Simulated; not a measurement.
# What r²SCAN and CCSD(T) cost for C4H2BrNO

C4H2BrNO (SMILES N#CC(=C=O)CBr) has 9 atoms, and is taken here as neutral and with spin multiplicity 1. A run at the CCSD(T)/def2-SVP level (126 basis functions) took 27 s, on 2 threads of an Intel Xeon at 2.7 GHz.

Neighbour distances include: C–Br 1.98 Å, C–O 1.16 Å, C–N 1.17 Å, C–C 1.34 to 1.50 Å. Single points, computed with an electronic-structure code. Each one ran with 2 threads of an Intel Xeon at 2.7 GHz.

| Method | Basis | Energy (hartree) | Correlation energy (hartree) | Wall time | Notes |
| --- | --- | --- | --- | --- | --- |
| MP2 | def2-TZVPP (262 functions) | −2855.73004 | −1.30514 | 11 s | 15 frozen orbitals |
| CCSD(T) | def2-SVP (126 functions) | −2854.91559 | −1.13628 | 27 s | 15 frozen orbitals |

No ratio is drawn from the two times, since the runs differ in settings.

Another geometry was used too. Neighbour distances include: C–Br 1.99 Å, C–O 1.15 Å, C–N 1.14 Å, C–C 1.31 to 1.50 Å. Single point, computed with an electronic-structure code. Settings: def2-SVP (126 functions); no search from other starts. r²SCAN-D4 took 2.0 s on 2 threads of an Intel Xeon at 2.7 GHz. Result: energy −2857.01605 hartree.

The CCSD(T)/def2-SVP run was launched with `dft run input.yaml --threads 2 --pin off --max-ram 4350MiB --events-out events.jsonl --progress --plain --runs-dir runs`.

Times are wall-clock times, each measured once on a host shared with other jobs, which makes it rough. The program was a development build of December 2026, and later builds may differ in speed. Unless noted, its times include a search for a lower state from other starts. The results hold for the settings shown, and need not be converged.
